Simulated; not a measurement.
# How long does LC-ωPBE take for C2H8B2?

C2H8B2 has 12 atoms, and is taken here with a charge of +1 and with spin multiplicity 2. A run at the LC-ωPBE/6-31G level (52 basis functions) needed 4.9 s, on 2 threads of an Arm Neoverse V2. Every run below took under ten seconds.

Neighbour distances: B–C 1.57 Å, B–B 1.65 Å, C–H 1.09 to 1.10 Å, B–H 1.20 Å. Single points with forces, run with an electronic-structure code. Each run used 2 threads of an Arm Neoverse V2.

| Method | Basis | Energy (hartree) | Wall time | Notes |
| --- | --- | --- | --- | --- |
| RPBE-D4 | cc-pVTZ (232 functions) | −130.41896 | 6.5 s | unrestricted |
| LC-ωPBE | 6-31G (52 functions) | −130.19844 | 4.9 s | restricted open-shell |

No ratio is drawn from the two times, since the runs differ in settings.

The LC-ωPBE/6-31G run was launched with `dft run in.yaml --threads 2 --pin off --events-out ev --progress --plain --max-ram 4352MiB`.

Each time is the wall time of a single run on a shared host, where other jobs can slow it. The program was a development build of December 2026, and later builds may differ in speed. Unless noted, its times include a search for a lower state from other starts. Results belong to these settings; their convergence is not shown here.
